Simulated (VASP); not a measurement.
# How long does r²SCAN take for RuTe?

The system is a crystal of composition RuTe. A run at the r²SCAN level (2 atoms, 6×6×5 k mesh) needed 1.7 min in VASP, with 1 MPI rank on an AMD EPYC (Zen 5).

Cell: 2 atoms, space group P-6m2, edges of 3.795, 3.795 and 3.704 Å, angles of 90°, 90° and 120°, 23.10 Å³ per atom. Single points with forces and stress, computed with VASP 6.6.1.

| Method | Basis | k mesh | Gap (eV) | Pressure (GPa) | Wall time | Hardware | Notes |
| --- | --- | --- | --- | --- | --- | --- | --- |
| PBE | PAW (Ru_pv, Te), 500 eV | 8×8×7 | none | −13.2 | 15 s | 1 MPI rank, Intel Xeon | no spin polarisation |
| r²SCAN | PAW (Ru_pv, Te), 550 eV | 6×6×5 | none | −15.1 | 1.7 min | 1 MPI rank, AMD EPYC (Zen 5) | spin-polarised; also populations |

No cost ratio is given, since the runs differ in hardware and settings. The time of r²SCAN includes a first step with PBE, which took 31 s.

Each step of the r²SCAN run was launched with `mpirun -np 1 vasp_std > vasp.out`.

Each time is the wall time of a single run on a host shared with other jobs, which makes it rough. Results belong to these settings; their convergence is not shown here.
